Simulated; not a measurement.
# Timings for Cd48Se47: PBEsol and HSE06

The system is a supercell of composition Cd48Se47 with a charge of +2 per cell. A run at the HSE06 level (95 atoms, 1×1×1 shifted k mesh) finished in 3.0 min, on one NVIDIA GB200 GPU and 8 threads of an Arm Neoverse V2.

Cell: 95 atoms, edges of 12.907, 14.903 and 14.042 Å, angles of 90°, 28.43 Å³ per atom. Single point with forces, populations and analysis of states, run with an electronic-structure code. Settings: plane waves to 420 eV with PAW; a 1×1×1 shifted k mesh; no spin polarisation; symmetry off. HSE06 took 3.0 min on one NVIDIA GB200 GPU and 8 threads of an Arm Neoverse V2. Result: gap 2.50 eV, largest force 0.072 eV/Å.

Starting cell: 95 atoms, edges of 12.907, 14.903 and 14.042 Å, angles of 90°, 28.43 Å³ per atom. Its atoms' positions may differ from those above. Relaxation of the atoms, computed with an electronic-structure code. Further output: populations. Settings: plane waves to 420 eV with PAW; a 1×1×1 shifted k mesh; no spin polarisation; symmetry off. PBEsol took 12 s on one NVIDIA GB200 GPU and 8 threads of an Arm Neoverse V2. Result: gap 1.56 eV.

The HSE06 run was launched with `dft run in.yaml --threads 8 --pin off --max-ram 118750MiB --runs-dir r --events-out ev --progress --plain --backend cuda --devices 0, --max-vram 170GiB`.

Times are wall-clock times, each measured once on a shared host, where other jobs can slow it. Other jobs may have used the GPU too. The program was a development build of December 2026, and later builds may differ in speed. Gaps lie between the cell's highest filled and lowest empty level on the k mesh. Results belong to these settings; their convergence is not shown here.
